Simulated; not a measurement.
# The cost of calculations on C2HF2O

C2HF2O (SMILES O=C=CF.[F-]) has 6 atoms, and is taken here with a charge of −1 and with spin multiplicity 1. A run at the r²SCAN-D4/def2-SVPD level (117 basis functions) took 1.6 s, on 2 threads of an Arm Neoverse V1. Every run below took under ten seconds.

Neighbour distances: C–F 1.37 Å, C–O 1.19 Å, C–C 1.27 Å, C–H 1.18 Å. No bond of normal length joins C2HFO and F, which come within 1.43 Å. Single points, run with an electronic-structure code. Hardware for each run: 2 threads of an Arm Neoverse V1.
- r²SCAN-D4 (def2-SVPD, 117 functions; no search from other starts): 1.6 s; energy −351.29011 hartree
- HF (STO-3G, 26 functions): 0.10 s; energy −344.93206 hartree

No cost ratio is given, since the runs differ in settings.

The r²SCAN-D4/def2-SVPD run was launched with `dft run input.yaml --threads 2 --pin off --max-ram 4350MiB --events-out events.jsonl --progress --plain --runs-dir runs`.

Times are wall-clock times, each measured once on a host shared with other jobs, which makes it rough. The program was a development build of December 2026, and later builds may differ in speed. Unless noted, its times include a search for a lower state from other starts. Results belong to these settings; their convergence is not shown here.
